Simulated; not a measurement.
# Timings for LiCr3O8: PBE and r²SCAN

The system is a crystal of composition LiCr3O8. A relaxation of cell and atoms at the r²SCAN level (12 atoms, 8×8×6 k mesh) took 18 min, on 4 threads of an Arm Neoverse N1.

Starting cell: 12 atoms, space group C2/m, edges of 5.023, 5.023 and 6.381 Å, angles of 91.4°, 91.4° and 66.2°, 12.28 Å³ per atom. Relaxations of cell and atoms, computed with an electronic-structure code. Further output: populations. Settings: an 8×8×6 k mesh; spin-polarised.
- PBE-D3(BJ) (plane waves to 420 eV with PAW): 5.1 min on 4 threads of an Arm Neoverse V2; relaxed volume 11.63 Å³/atom, gap 0.47 eV, net moment 3.00 μB
- r²SCAN (plane waves to 500 eV with PAW): 18 min on 4 threads of an Arm Neoverse N1; relaxed volume 11.66 Å³/atom, gap 1.16 eV, net moment 3.00 μB

No ratio is drawn from the two times, since the runs differ in hardware and settings.

The r²SCAN run was launched with `dft run input.yaml --threads 4 --pin off --max-ram 8192MiB --backend cpu --events-out ev --progress --plain --runs-dir out`.

Each time is the wall time of a single run on a shared host, where other jobs can slow it. The times of the program are those of a development build of December 2026. With spin, its times can include a search for a lower state. Gaps are read on the k mesh, which can miss the band edges. Some runs may not have reached the lowest state. The results hold for the settings shown, and need not be converged.
